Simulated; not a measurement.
# KAgSnAs at 2 levels of theory: results, times and hardware

KAgSnAs has 4 atoms, and is taken here with a charge of +1 and with spin multiplicity 3, which need not be its ground state. A run at the PBE0/def2-TZVPD level (186 basis functions) finished in 68 s, on 2 threads of an Arm Neoverse V2. Every run below took under five minutes.

Neighbour distances: Ag–Sn 3.01 Å, Sn–As 2.45 Å, Ag–As 2.50 Å, K–As 3.24 Å. Single point, run with an electronic-structure code. Settings: def2-TZVPD (186 functions); unrestricted; core potential. PBE0 took 68 s on 2 threads of an Arm Neoverse V2. Result: energy −3196.49581 hartree.

Another geometry was used too. Neighbour distances: Ag–Sn 3.10 Å, Sn–As 2.46 Å, Ag–As 2.46 Å, K–As 3.29 Å. Single point, computed with an electronic-structure code. Settings: def2-SVP (113 functions); unrestricted; no search from other starts; core potential. r²SCAN-D4 took 13 s on 2 threads of an Arm Neoverse V2. Result: energy −3196.63253 hartree.

The PBE0/def2-TZVPD run was launched with `dft run input.yaml --threads 2 --pin off --max-ram 4350MiB --events-out events.jsonl --progress --plain --runs-dir runs`.

Each time is the wall time of a single run on a host shared with other jobs, which makes it rough. The program was a development build of December 2026, and later builds may differ in speed. Unless noted, its times include a search for a lower state from other starts. The results hold for the settings shown, and need not be converged.
